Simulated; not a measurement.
# What r²SCAN and HSE06 cost for NaInGe2O6

The system is a crystal of composition NaInGe2O6. A run at the HSE06 level (20 atoms, 2×2×4 k mesh) needed 4.6 min, on 6 threads of an Intel Xeon Platinum 8259CL (Cascade Lake). Every run below took under five minutes.

Cell: 20 atoms, space group C2/c, edges of 6.872, 6.872 and 5.604 Å, angles of 102.7°, 102.7° and 83.5°, 12.56 Å³ per atom. Single points with forces, stress, DOS, Bader charges, populations and fields on a grid, run with an electronic-structure code. Settings: no spin polarisation. Hardware for each run: 6 threads of an Intel Xeon Platinum 8259CL (Cascade Lake).

| Method | Basis | k mesh | Gap (eV) | Pressure (GPa) | Largest force (eV/Å) | Wall time | Notes |
| --- | --- | --- | --- | --- | --- | --- | --- |
| r²SCAN | PAW (an earlier set), 500 eV | 4×4×4 | 3.27 | 0.0 | 0.020 | 1.7 min | also bands on a path |
| HSE06 | PAW (an earlier set), 420 eV | 2×2×4 | 4.37 | −0.1 | 0.144 | 4.6 min | also bands on a path |
| PBE0 | PAW (an earlier set), 420 eV | 2×2×4 | 5.10 | −0.2 | 0.144 | 2.3 min |  |

No ratio to r²SCAN is drawn for HSE06 or PBE0, since the runs differ in settings.

Starting cell: 20 atoms, space group C2/c, edges of 6.870, 6.870 and 5.593 Å, angles of 102.7°, 102.7° and 83.9°, 12.54 Å³ per atom. Relaxation of cell and atoms, run with an electronic-structure code. Settings: plane waves to 500 eV with PAW (an earlier set); a 2×2×2 k mesh; no spin polarisation. r²SCAN took 54 s on 6 threads of an Intel Xeon Platinum 8259CL (Cascade Lake). Result: relaxed volume 12.56 Å³/atom, gap 3.27 eV.

The HSE06 run was launched with `dft run input.yaml --threads 6 --pin off --max-ram 14336MiB --backend cpu --events-out ev --progress --plain --runs-dir out`.

Times are wall-clock times, each measured once on a shared host, where other jobs can slow it. The program was a development build of December 2026, and later builds may differ in speed. Gaps are read on the k mesh, which can miss the band edges. The results hold for the settings shown, and need not be converged.
